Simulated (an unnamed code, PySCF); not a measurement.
The cost of calculations on CH9BSi2

CH9BSi2 (SMILES B[SiH](C)[SiH3]) has 13 atoms, and is taken here as neutral and with spin multiplicity 1. A run at the CCSD(T)/def2-TZVPP level (272 basis functions) needed 1.9 min in the unnamed code, on 4 threads of an Arm Neoverse V1.

Neighbour distances include: Si–Si 2.36 Å, Si–C 1.88 Å, B–Si 1.99 Å, Si–H 1.49 Å. Single points, computed with the unnamed code. Each one ran with 4 threads of an Arm Neoverse V1.

Method      Basis                       Energy (hartree)  Correlation energy (hartree)  HOMO–LUMO gap (eV)  Dipole (D)  Wall time  Notes
LDA         def2-TZVPP (272 functions)  −644.29914        –                             3.10                –           1.4 s
BLYP-D4     def2-TZVPP (272 functions)  −647.31852        –                             3.31                –           2.4 s
B97M-V      def2-TZVPP (272 functions)  −647.22611        –                             3.74                –           11 s
r²SCAN-D4   def2-TZVPP (272 functions)  −647.25943        –                             3.78                1.01        5.5 s      also forces
HSE06-D4    def2-TZVPP (272 functions)  −647.00994        –                             4.49                –           3.5 s
PBE0-D4     def2-TZVPP (272 functions)  −647.02920        –                             5.26                –           3.3 s
r²SCANh-D4  def2-TZVPP (272 functions)  −647.25546        –                             4.50                –           5.5 s
B2PLYP      def2-TZVPP (272 functions)  −647.03981        –                             –                   –           6.0 s      12 frozen orbitals
MP2         def2-QZVPP (524 functions)  −646.26143        −0.57116                      –                   –           25 s       12 frozen orbitals
RPA@PBE     def2-TZVPP (272 functions)  −646.64652        −1.03086                      –                   –           5.5 s      12 frozen orbitals
CCSD(T)     def2-TZVPP (272 functions)  −646.29798        −0.62870                      –                   –           1.9 min    12 frozen orbitals

On like hardware and at like settings, B2PLYP/def2-TZVPP took about 4.3 times as long as LDA/def2-TZVPP, RPA@PBE/def2-TZVPP about 3.9 times and CCSD(T)/def2-TZVPP about 83 times. No ratio to LDA/def2-TZVPP is drawn for r²SCAN-D4/def2-TZVPP or MP2/def2-QZVPP, since the runs differ in settings.

The geometry is the same as above. Single points with forces, computed with PySCF 2.14.0. Each one ran with 1 thread of an Intel Xeon at 2.7 GHz.

Method  Basis                     Energy (hartree)  HOMO–LUMO gap (eV)  Dipole (D)
BLYP    3-21G (62 functions)      −643.78686        3.64                0.95
HF      def2-SVP (109 functions)  −645.39218        11.38               1.09
PBE0    def2-SVP (109 functions)  −646.74458        5.34                0.95

The CCSD(T)/def2-TZVPP run was launched with:
    dft run in.yaml --threads 4 --pin off --events-out ev --progress --plain --max-ram 10444MiB

Each time is the wall time of a single run on a shared host, where other jobs can slow it. The unnamed code was a development build of December 2026, and later builds may differ in speed. Unless noted, its times include a search for a lower state from other starts. Results belong to these settings; their convergence is not shown here.
